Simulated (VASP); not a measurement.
# How long does r²SCAN take for KLuW2O8?

The system is a periodic cell of composition KLuW2O8. A run at the r²SCAN level (24 atoms, 3×3×4 k mesh) took 6.7 min in VASP, on one NVIDIA H100 GPU and 4 MPI ranks on an AMD EPYC 7R13 (Zen 3).

Cell: 24 atoms, space group C2/c, edges of 7.604, 7.604 and 7.419 Å, angles of 118.2°, 118.2° and 87.2°, 13.52 Å³ per atom. Single points with forces, stress and field gradients, computed with VASP 6.6.1. Settings: a 3×3×4 k mesh; no spin polarisation.
- PBE (plane waves to 520 eV with PAW (K_sv, Lu, O, W_sv)): 2.6 min on one NVIDIA H100 GPU and 1 MPI rank on an AMD EPYC 7R13 (Zen 3); gap 2.75 eV, pressure −2.6 GPa, largest force 0.931 eV/Å
- r²SCAN (plane waves to 580 eV with PAW (K_sv, Lu, O, W_sv)): 6.7 min on one NVIDIA H100 GPU and 4 MPI ranks on an AMD EPYC 7R13 (Zen 3); gap 3.06 eV, pressure −7.6 GPa, largest force 1.325 eV/Å

No cost ratio is given, since the runs differ in hardware and settings. The forces show that the atoms are well away from equilibrium. The time of r²SCAN includes a first step with PBE, which took 3.0 min. A busy host probably lengthened the run of r²SCAN.

Each step of the r²SCAN run was launched with `mpirun -np 4 vasp_std > vasp.out`.

Each time is the wall time of a single run on a shared host, where other jobs can slow it. Other jobs may have used the GPU too. Gaps are read on the k mesh, which can miss the band edges. Results belong to these settings; their convergence is not shown here.
